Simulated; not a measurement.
# What PBEsol and HSE06 cost for K7Ta8SnO24

The system is a supercell of composition K7Ta8SnO24 with a charge of +3 per cell. A run at the HSE06 level (40 atoms, 1×1×1 shifted k mesh) needed 77 s, on 7 threads of an Arm Neoverse V2.

Starting cell: 40 atoms, edges of 7.971 Å, angles of 90°, 12.66 Å³ per atom. Relaxation of the atoms, run with an electronic-structure code. Further output: populations. Settings: plane waves to 420 eV with PAW; a 1×1×1 shifted k mesh; no spin polarisation; symmetry off. PBEsol took 54 s on 7 threads of an Arm Neoverse V2. Result: gap 1.39 eV.

Cell: 40 atoms, edges of 7.971 Å, angles of 90°, 12.66 Å³ per atom. Its atoms' positions may differ from those above. Single point with forces, populations and analysis of states, run with an electronic-structure code. Settings: plane waves to 420 eV with PAW; a 1×1×1 shifted k mesh; no spin polarisation; symmetry off. HSE06 took 77 s on 7 threads of an Arm Neoverse V2. Result: gap 2.79 eV, largest force 0.433 eV/Å.

The HSE06 run was launched with `dft run in.yaml --threads 7 --pin off --max-ram 13300MiB --runs-dir r --events-out ev --progress --plain`.

Each time is the wall time of a single run on a shared host, where other jobs can slow it. The times of the program are those of a development build of December 2026. Gaps lie between the cell's highest filled and lowest empty level on the k mesh. The 1×1×1 mesh is coarse, and a denser one would cost more. Results belong to these settings; their convergence is not shown here.
